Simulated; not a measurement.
What PBE and PBE0 cost for Al6S9

Al6S9 has 15 atoms, and is taken here with a charge of +1 and with spin multiplicity 2. A run at the PBE0-D4/def2-SVP level (270 basis functions) took 47 s, on 4 threads of an Arm Neoverse V2.

Neighbour distances: Al–S 2.16 to 2.64 Å, Al–Al 2.73 to 3.02 Å. Single points, computed with an electronic-structure code. Settings: def2-SVP (270 functions); unrestricted; no search from other starts. Each one ran with 4 threads of an Arm Neoverse V2.

Method   Energy (hartree)  Wall time  Notes
PBE-D4   −5035.02582       32 s       started from an earlier run
PBE0-D4  −5035.44349       47 s

No ratio is drawn from the two times, since the runs differ in settings.

The PBE0-D4 run was launched with:
    dft run in.yaml --threads 4 --pin off --events-out ev --progress --plain --max-ram 6963MiB

Times are wall-clock times, each measured once on a shared host, where other jobs can slow it. The times of the program are those of a development build of December 2026. Results belong to these settings; their convergence is not shown here.
